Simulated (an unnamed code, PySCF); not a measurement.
# C5H11F at 8 levels of theory: results, times and hardware

C5H11F (SMILES CCC(F)CC) has 17 atoms, and is taken here as neutral and with spin multiplicity 1.

Neighbour distances: C–F 1.39 Å, C–C 1.52 Å, C–H 1.10 to 1.11 Å. NMR calculations, run with PySCF 2.14.0 (with in-house routines). Settings: pcSseg-1 (157 functions); density fitting. Each run used 1 thread of an Arm Neoverse V2.

| Method | Mean C shielding (ppm) | Mean H shielding (ppm) | HOMO–LUMO gap (eV) | Wall time |
| --- | --- | --- | --- | --- |
| BP86 | 141.1 | 29.79 | 8.19 | 17 s |
| PBE | 141.4 | 29.73 | 7.99 | 17 s |
| B97-2 | 146.7 | 29.93 | 10.21 | 12 s |
| CAM-B3LYP | 145.0 | 29.88 | 12.73 | 17 s |
| WP04 | 133.6 | 30.13 | 10.11 | 12 s |

No ratio to PBE is drawn for B97-2, CAM-B3LYP or WP04, because of possibly different loads on the hosts.

Neighbour distances: C–F 1.39 Å, C–C 1.52 Å, C–H 1.10 to 1.11 Å. Single points, computed with the unnamed code. Hardware for each run: 2 threads of an Arm Neoverse V2.

| Method | Basis | Energy (hartree) | Correlation energy (hartree) | Notes |
| --- | --- | --- | --- | --- |
| MP2 | def2-TZVPP (340 functions) | −296.43562 | −1.12728 | 6 frozen orbitals |
| CCSD(T) | def2-SVP (139 functions) | −295.97466 | −1.00271 | 6 frozen orbitals |

Another geometry was used too. Neighbour distances: C–F 1.39 Å, C–C 1.52 to 1.53 Å, C–H 1.09 to 1.10 Å. Single point, computed with the unnamed code. Settings: def2-SVP (139 functions); no search from other starts; r²SCAN-D4 on 2 threads of an Arm Neoverse V2. Result: energy −296.61205 hartree.

The CCSD(T)/def2-SVP run was launched with `dft run input.yaml --threads 2 --pin off --max-ram 4350MiB --events-out events.jsonl --progress --plain --runs-dir runs`.

Times are wall-clock times, each measured once on a shared host, where other jobs can slow it. Results belong to these settings; their convergence is not shown here.
